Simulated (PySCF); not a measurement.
# C4H10BBr at 2 levels of theory: results, times and hardware

C4H10BBr (SMILES CCB(Br)CC) has 16 atoms, and is taken here as neutral and with spin multiplicity 1. An NMR calculation at the PBE0/pcSseg-1 level (176 basis functions) needed 29 s in PySCF, on 1 thread of an Arm Neoverse V2. Every run below took under a minute.

Neighbour distances: B–Br 1.93 Å, C–C 1.52 Å, B–C 1.57 Å, C–H 1.10 to 1.11 Å. NMR calculations, run with PySCF 2.14.0 (with in-house routines). Settings: pcSseg-1 (176 functions); density fitting. Hardware for each run: 1 thread of an Arm Neoverse V2.

| Method | Mean C shielding (ppm) | Mean H shielding (ppm) | HOMO–LUMO gap (eV) | Wall time | Notes |
| --- | --- | --- | --- | --- | --- |
| KT2 | 163.8 | 29.94 | 4.81 | 26 s |  |
| PBE0 | 165.8 | 30.04 | 6.97 | 29 s | also field gradients and fields on a grid |

No cost ratio is given, since the runs differ in settings.

Times are wall-clock times, each measured once on a shared host, where other jobs can slow it. Results belong to these settings; their convergence is not shown here.
